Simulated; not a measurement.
# The cost of calculations on C6H6BF

C6H6BF (SMILES Bc1ccccc1F) has 14 atoms, and is taken here as neutral and with spin multiplicity 1. A run at the CCSD(T)/def2-SVP level (142 basis functions) took 20 s, on 2 threads of an Intel Xeon 6975P-C (Granite Rapids).

Neighbour distances include: C–F 1.34 Å, C–C 1.39 to 1.42 Å, B–C 1.54 Å, C–H 1.09 Å. Single points, computed with an electronic-structure code. Each one ran with 2 threads of an Intel Xeon 6975P-C (Granite Rapids).
- PBE0 (def2-SVPD, 211 functions; also forces): 5.7 s; energy −356.26724 hartree, HOMO–LUMO gap 5.26 eV, dipole 2.59 D
- MP2 (def2-TZVPP, 332 functions; 8 frozen orbitals): 11 s; energy −356.22360 hartree, correlation energy −1.27955 hartree
- CCSD(T) (def2-SVP, 142 functions; 8 frozen orbitals): 20 s; energy −355.66839 hartree, correlation energy −1.12541 hartree

No ratio to PBE0/def2-SVPD is drawn for MP2/def2-TZVPP or CCSD(T)/def2-SVP, since the runs differ in settings.

Another geometry was used too. Neighbour distances include: C–F 1.35 Å, C–C 1.38 to 1.40 Å, B–C 1.55 Å, C–H 1.08 Å. Single point, computed with an electronic-structure code. Settings: def2-SVP (142 functions); no search from other starts. r²SCAN-D4 took 2.1 s on 4 threads of an Arm Neoverse V1. Result: energy −356.45841 hartree.

The CCSD(T)/def2-SVP run was launched with `dft run input.yaml --threads 2 --pin off --max-ram 5220MiB --events-out events.jsonl --progress --plain --runs-dir runs`.

Each time is the wall time of a single run on a host shared with other jobs, which makes it rough. The program was a development build of December 2026, and later builds may differ in speed. Unless noted, its times include a search for a lower state from other starts. Results belong to these settings; their convergence is not shown here.
